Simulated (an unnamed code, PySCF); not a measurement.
# C2H10FNSi2: results and run times by method

C2H10FNSi2 (SMILES CN([SiH3])[SiH](C)F) has 16 atoms, and is taken here as neutral and with spin multiplicity 1. A run at the CCSD(T)/def2-SVP level (142 basis functions) needed 16 s in the unnamed code, on 4 threads of an Arm Neoverse V2.

Neighbour distances include: Si–F 1.65 Å, Si–N 1.74 to 1.76 Å, Si–C 1.87 Å, C–N 1.47 Å. Single points, run with the unnamed code. Each run used 4 threads of an Arm Neoverse V2.

| Method | Basis | Energy (hartree) | Correlation energy (hartree) | Wall time | Notes |
| --- | --- | --- | --- | --- | --- |
| MP2 | def2-TZVPP (348 functions) | −814.62284 | −1.06693 | 6.3 s | 14 frozen orbitals |
| CCSD(T) | def2-SVP (142 functions) | −814.00079 | −0.93772 | 16 s | 14 frozen orbitals |

No ratio is drawn from the two times, since the runs differ in settings.

Another geometry was used too. Neighbour distances include: Si–F 1.62 Å, Si–N 1.73 to 1.74 Å, Si–C 1.88 Å, C–N 1.45 Å. NMR calculation with field gradients, run with PySCF 2.14.0 (with in-house routines). Settings: pcSseg-1 (166 functions); density fitting; PBE0. Result: mean C shielding 169.2 ppm, mean H shielding 28.87 ppm, HOMO–LUMO gap 7.78 eV.

Neighbour distances include: Si–F 1.62 Å, Si–N 1.73 to 1.74 Å, Si–C 1.88 Å, C–N 1.45 Å. Single point, run with the unnamed code. Settings: def2-SVP (142 functions); no search from other starts. r²SCAN-D4 took 1.4 s on 4 threads of an Arm Neoverse V2. Result: energy −815.37599 hartree.

The CCSD(T)/def2-SVP run was launched with `dft run input.yaml --threads 4 --pin off --max-ram 7830MiB --events-out events.jsonl --progress --plain --runs-dir runs`.

Each time is the wall time of a single run on a host shared with other jobs, which makes it rough. The times of the unnamed code are those of a development build of December 2026. Unless noted, its times include a search for a lower state from other starts. Results belong to these settings; their convergence is not shown here.
